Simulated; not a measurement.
# C7H9F at 4 levels of theory: results, times and hardware

C7H9F (SMILES CC1=CC=CC1(C)F) has 17 atoms, and is taken here as neutral and with spin multiplicity 1. A run at the CCSD(T)/def2-SVP level (157 basis functions) took 55 s, on 4 threads of an Arm Neoverse V1. Every run below took under a minute.

Neighbour distances: C–F 1.40 Å, C–C 1.34 to 1.53 Å, C–H 1.09 to 1.10 Å. Single points, computed with an electronic-structure code. Each one ran with 4 threads of an Arm Neoverse V1.

| Method | Basis | Energy (hartree) | Correlation energy (hartree) | HOMO–LUMO gap (eV) | Dipole (D) | Wall time | Notes |
| --- | --- | --- | --- | --- | --- | --- | --- |
| PBE0 | def2-SVPD (235 functions) | −371.29409 | – | 5.17 | 1.84 | 7.2 s | also forces |
| MP2 | def2-TZVPP (374 functions) | −371.24897 | −1.39153 | – | – | 14 s | 8 frozen orbitals |
| CCSD(T) | def2-SVP (157 functions) | −370.67365 | −1.23520 | – | – | 55 s | 8 frozen orbitals |

No ratio to PBE0/def2-SVPD is drawn for MP2/def2-TZVPP or CCSD(T)/def2-SVP, since the runs differ in settings.

Another geometry was used too. Neighbour distances: C–F 1.39 Å, C–C 1.33 to 1.53 Å, C–H 1.07 to 1.09 Å. Single point, run with an electronic-structure code. Settings: def2-SVP (157 functions); no search from other starts. r²SCAN-D4 took 2.1 s on 4 threads of an Arm Neoverse V1. Result: energy −371.48277 hartree.

The CCSD(T)/def2-SVP run was launched with `dft run input.yaml --threads 4 --pin off --max-ram 7830MiB --events-out events.jsonl --progress --plain --runs-dir runs`.

Times are wall-clock times, each measured once on a shared host, where other jobs can slow it. The program was a development build of December 2026, and later builds may differ in speed. Unless noted, its times include a search for a lower state from other starts. Results belong to these settings; their convergence is not shown here.
